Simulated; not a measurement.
C12H10ClI at 2 levels of theory: results, times and hardware

C12H10ClI has 24 atoms, and is taken here as neutral and with spin multiplicity 3, which need not be its ground state. A run at the PBE0-D4/def2-SVP level (262 basis functions) finished in 31 s, on 4 threads of an Arm Neoverse V2. Every run below took under a minute.

Neighbour distances: I–Cl 2.81 Å, C–I 2.22 to 2.23 Å, C–C 1.39 to 1.40 Å, C–H 1.09 Å. Single points, run with an electronic-structure code. Settings: def2-SVP (262 functions); unrestricted; no search from other starts; core potential. Hardware for each run: 4 threads of an Arm Neoverse V2.

Method   Energy (hartree)  Wall time  Notes
PBE-D4   −1219.80309       13 s       started from an earlier run
PBE0-D4  −1219.90072       31 s

No ratio is drawn from the two times, since the runs differ in settings.

The PBE0-D4 run was launched with:
    dft run in.yaml --threads 4 --pin off --events-out ev --progress --plain --max-ram 6963MiB

Each time is the wall time of a single run on a shared host, where other jobs can slow it. The program was a development build of December 2026, and later builds may differ in speed. The results hold for the settings shown, and need not be converged.
